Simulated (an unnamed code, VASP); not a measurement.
# RuTe2: results and run times by method

The system is a crystal of composition RuTe2. A relaxation of cell and atoms at the r²SCAN+rVV10 level (3 atoms, 6×6×6 k mesh) finished in 22 s in the unnamed code, on 2 threads of an Arm Neoverse V1.

Starting cell: 3 atoms, space group Fm-3m, edges of 4.558 Å, angles of 60°, 22.32 Å³ per atom. Relaxation of cell and atoms, computed with the unnamed code. Further output: fields on a grid. Settings: plane waves to 500 eV with PAW; a 6×6×6 k mesh; no spin polarisation. r²SCAN+rVV10 took 22 s on 2 threads of an Arm Neoverse V1. Result: relaxed volume 22.77 Å³/atom, no gap.

Another cell: 3 atoms, space group Fm-3m, edges of 4.728 Å, angles of 60°, 24.92 Å³ per atom. Single point with populations and fields on a grid, run with VASP 6.6.1. Settings: plane waves to 500 eV with PAW (Ru_pv, Te); a 5×5×5 k mesh; noncollinear spin; PBE+U+SOC (U = 4 eV on Ru). Result: pressure −2.7 GPa.

A busy host probably lengthened the run of PBE+U+SOC.

The r²SCAN+rVV10 run was launched with `dft run input.yaml --threads 2 --pin off --max-ram 2211MiB --backend cpu --events-out ev --progress --plain --runs-dir out`.

Times are wall-clock times, each measured once on a shared host, where other jobs can slow it. The times of the unnamed code are those of a development build of December 2026. Results belong to these settings; their convergence is not shown here.
